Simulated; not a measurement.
# What PBE and PBE0 cost for Cd4

Cd4 has 4 atoms, and is taken here as neutral and with spin multiplicity 3, which need not be its ground state. A run at the PBE0/def2-TZVPD level (160 basis functions) took 11 s, on 4 threads of an Arm Neoverse V2.

Neighbour distances: Cd–Cd 3.00 to 3.19 Å. Single points, computed with an electronic-structure code. Settings: def2-TZVPD (160 functions); unrestricted; no search from other starts; core potential. Hardware for each run: 4 threads of an Arm Neoverse V2.

| Method | Energy (hartree) | Wall time | Notes |
| --- | --- | --- | --- |
| PBE | −671.09113 | 4.3 s | started from an earlier run |
| r²SCAN | −671.28941 | 12 s | started from an earlier run |
| PBE0 | −671.03484 | 11 s |  |

No ratio to PBE is drawn for r²SCAN or PBE0, because of different settings or a start from an earlier run.

The PBE0 run was launched with `dft run in.yaml --threads 4 --pin off --events-out ev --progress --plain --max-ram 3916MiB`.

Times are wall-clock times, each measured once on a host shared with other jobs, which makes it rough. The times of the program are those of a development build of December 2026. Results belong to these settings; their convergence is not shown here.
